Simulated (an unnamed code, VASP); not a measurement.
# How long does r²SCAN take for Ti5O10?

The system is a slab of composition Ti5O10. A relaxation of the atoms at the r²SCAN level (15 atoms, 9×6×1 k mesh) needed 8.3 min in the unnamed code, on 2 threads of an Arm Neoverse V2.

Starting cell: 15 atoms, edges of 2.954, 4.597 and 25.990 Å, angles of 90°. Relaxation of the atoms, computed with the unnamed code. Settings: plane waves to 500 eV with PAW; a 9×6×1 k mesh; no spin polarisation. r²SCAN took 8.3 min on 2 threads of an Arm Neoverse V2. Result: gap 2.47 eV.

Another structure of this composition, at the start: 15 atoms, edges of 3.739, 3.739 and 25.251 Å, angles of 90°. Relaxation of the atoms, run with VASP 6.6.1. Settings: plane waves to 520 eV with PAW (O, Ti_sv); a 7×7×1 k mesh; no spin polarisation; LDA. Result: gap 1.42 eV.

The r²SCAN run was launched with `dft run input.yaml --threads 2 --pin off --max-ram 5120MiB --backend cpu --events-out ev --progress --plain --runs-dir out`.

Each time is the wall time of a single run on a shared host, where other jobs can slow it. The unnamed code was a development build of December 2026, and later builds may differ in speed. Gaps lie between the cell's highest filled and lowest empty level on the k mesh. Results belong to these settings; their convergence is not shown here.
